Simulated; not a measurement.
# How long does CCSDTQ take for AlAsH?

AlAsH has 3 atoms, and is taken here with a charge of +1 and with spin multiplicity 3, which need not be its ground state. A run at the CCSDTQ/cc-pVDZ level (50 basis functions) needed 28 s, on one NVIDIA H100 GPU and 2 threads of an AMD EPYC 7R13 (Zen 3).

Neighbour distances: Al–As 2.28 Å, As–H 1.56 Å. Single points, run with an electronic-structure code.

| Method | Basis | Energy (hartree) | Correlation energy (hartree) | Wall time | Hardware | Notes |
| --- | --- | --- | --- | --- | --- | --- |
| PBE | cc-pVDZ (50 functions) | −2478.07599 | – | 1.2 s | 1 thread, AMD EPYC 7R13 (Zen 3) | unrestricted |
| r²SCAN | cc-pVDZ (50 functions) | −2478.50777 | – | 2.7 s | 1 thread, AMD EPYC 7R13 (Zen 3) | unrestricted |
| HF | cc-pVDZ (50 functions) | −2476.39141 | – | 0.69 s | 1 thread, AMD EPYC 7R13 (Zen 3) | unrestricted |
| B3LYP | cc-pVDZ (50 functions) | −2478.61027 | – | 1.7 s | 1 thread, AMD EPYC 7R13 (Zen 3) | unrestricted |
| PBE0 | cc-pVDZ (50 functions) | −2478.16347 | – | 1.7 s | 1 thread, AMD EPYC 7R13 (Zen 3) | unrestricted |
| ωB97M-V | cc-pVDZ (50 functions) | −2478.41011 | – | 7.0 s | 1 thread, AMD EPYC 7R13 (Zen 3) | unrestricted |
| B2PLYP | cc-pVDZ (50 functions) | −2478.01000 | – | 1.9 s | 1 thread, AMD EPYC 7R13 (Zen 3) | 19 frozen orbitals; unrestricted |
| RPA@PBE | cc-pVDZ (50 functions) | −2476.61153 | −0.24245 | 1.6 s | 1 thread, AMD EPYC 7R13 (Zen 3) | 19 frozen orbitals; unrestricted |
| CCSD(T) | cc-pVDZ (50 functions) | −2476.53874 | −0.14733 | 2.3 s | 1 thread, AMD EPYC 7R13 (Zen 3) | 19 frozen orbitals; unrestricted |
| CCSD(T) | cc-pVTZ (91 functions) | −2476.65118 | −0.17824 | 7.0 s | 1 thread, AMD EPYC 7R13 (Zen 3) | 19 frozen orbitals; unrestricted |
| CCSDT(Q) | cc-pVDZ (50 functions) | −2476.54012 | −0.14871 | 9.0 s | 1 thread, AMD EPYC 7R13 (Zen 3) | 19 frozen orbitals; unrestricted |
| CCSDTQ | cc-pVDZ (50 functions) | −2476.53996 | −0.15620 | 28 s | 1 × NVIDIA H100 + 2 threads, AMD EPYC 7R13 (Zen 3) | 19 frozen orbitals; restricted open-shell |

No ratio to PBE/cc-pVDZ is drawn for the higher levels, because of different hardware or settings or searches for a lower state. CCSDT(Q)/cc-pVDZ lies 1.38 millihartree below CCSD(T)/cc-pVDZ.

The CCSDTQ/cc-pVDZ run was launched with `dft run in.yaml --threads 2 --pin off --events-out ev --progress --plain --max-ram 24576MiB --backend cuda --devices 0, --max-vram 18GiB`.

Times are wall-clock times, each measured once on a host shared with other jobs, which makes it rough. Other jobs may have used the GPU too. The times of the program are those of a development build of December 2026. Unless noted, its times include a search for a lower state from other starts. The results hold for the settings shown, and need not be converged.
